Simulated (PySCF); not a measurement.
# The cost of calculations on C7H14P

C7H14P (SMILES C#CC[PH+](C)CCC) has 22 atoms, and is taken here with a charge of +1 and with spin multiplicity 1. An NMR calculation at the PBE0/pcSseg-1 level (213 basis functions) took 34 s in PySCF, on 1 thread of an Arm Neoverse V2. Every run below took under a minute.

Neighbour distances: C–P 1.80 to 1.82 Å, C–C 1.21 to 1.53 Å, P–H 1.41 Å, C–H 1.08 to 1.10 Å. NMR calculations, run with PySCF 2.14.0 (with in-house routines). Settings: pcSseg-1 (213 functions); density fitting. Each run used 1 thread of an Arm Neoverse V2.
- KT3: 44 s; mean C shielding 151.6 ppm, mean H shielding 28.94 ppm, HOMO–LUMO gap 5.74 eV
- PBE0 (continuum solvent, water): 34 s; mean C shielding 152.3 ppm, mean H shielding 28.92 ppm, HOMO–LUMO gap 8.45 eV

No ratio is drawn from the two times, since the runs differ in settings.

Times are wall-clock times, each measured once on a host shared with other jobs, which makes it rough. The results hold for the settings shown, and need not be converged.
